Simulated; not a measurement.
The cost of calculations on CH4CaSn

CH4CaSn has 7 atoms, and is taken here as neutral and with spin multiplicity 3, which need not be its ground state. A run at the CCSD(T)/def2-TZVP level (141 basis functions) finished in 4.6 min, on 1 thread of an Arm Neoverse V1. Every run below took under five minutes.

Neighbour distances include: Ca–Sn 3.12 Å, Ca–C 2.39 Å, Sn–H 1.94 Å, Ca–H 2.24 Å. Single points, computed with an electronic-structure code. Settings: unrestricted; core potential. Each run used 1 thread of an Arm Neoverse V1.

Method   Basis                       Energy (hartree)  Correlation energy (hartree)  Dipole (D)  Wall time  Notes
PBE0     def2-TZVPD (165 functions)  −932.15975        –                             1.46        14 s       also forces
CCSD(T)  def2-TZVP (141 functions)   −931.03746        −0.73017                      –           4.6 min    10 frozen orbitals

No ratio is drawn from the two times, since the runs differ in settings.

The CCSD(T)/def2-TZVP run was launched with:
    dft run input.yaml --threads 1 --pin off --max-ram 2610MiB --events-out events.jsonl --progress --plain --runs-dir runs

Each time is the wall time of a single run on a host shared with other jobs, which makes it rough. The times of the program are those of a development build of December 2026. Unless noted, its times include a search for a lower state from other starts. The results hold for the settings shown, and need not be converged.
